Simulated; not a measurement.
# C2H8BCl2N at 2 levels of theory: results, times and hardware

C2H8BCl2N has 14 atoms, and is taken here with a charge of −1 and with spin multiplicity 2. A run at the ωB97X-V/def2-SVPD level (198 basis functions) finished in 28 s, on 4 threads of an Arm Neoverse V2. Every run below took under a minute.

Neighbour distances include: B–Cl 1.85 Å, C–N 1.48 Å, B–N 1.63 Å, B–C 1.59 Å. Single points, computed with an electronic-structure code. Settings: unrestricted. Hardware for each run: 4 threads of an Arm Neoverse V2.

| Method | Basis | Energy (hartree) | Correlation energy (hartree) | Wall time | Notes |
| --- | --- | --- | --- | --- | --- |
| ωB97X-V | def2-SVPD (198 functions) | −1080.56437 | – | 28 s | density fitting; also forces |
| CCSD | 6-31G (78 functions) | −1078.87414 | −0.50791 | 15 s | 14 frozen orbitals |

No cost ratio is given, since the runs differ in settings.

The ωB97X-V/def2-SVPD run was launched with `dft run in.yaml --threads 4 --pin off --events-out ev --progress --plain --max-ram 11315MiB`.

Each time is the wall time of a single run on a host shared with other jobs, which makes it rough. The times of the program are those of a development build of December 2026. Unless noted, its times include a search for a lower state from other starts. Results belong to these settings; their convergence is not shown here.
